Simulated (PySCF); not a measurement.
# Timings for DyNH6: r²SCAN and TPSSh

DyNH6 has 8 atoms, and is taken here with a charge of −1 and with spin multiplicity 1. A run at the TPSSh level (75 basis functions) took 4.5 s in PySCF, on 2 threads of an Arm Neoverse V1, building on an earlier run.

Neighbour distances: Dy–N 2.68 Å, Dy–H 2.30 to 2.58 Å, N–H 1.02 to 1.05 Å. Single points with forces, run with PySCF 2.14.0. Settings: Dy lcecp-0-SVP with ECP56, H def2-SVP, N def2-SVP (75 functions); density fitting; 10 f electrons in the core, outside the multiplicity; started from an earlier run. Each run used 2 threads of an Arm Neoverse V1.

| Method | Energy (hartree) | HOMO–LUMO gap (eV) | Wall time |
| --- | --- | --- | --- |
| r²SCAN | −89.18002 | 3.78 | 4.4 s |
| TPSSh | −89.21628 | 3.94 | 4.5 s |

No cost ratio is given, because of a start from an earlier run.

The TPSSh run was launched with `OMP_NUM_THREADS=2 python run.py`.

Each time is the wall time of a single run on a shared host, where other jobs can slow it. Results belong to these settings; their convergence is not shown here.
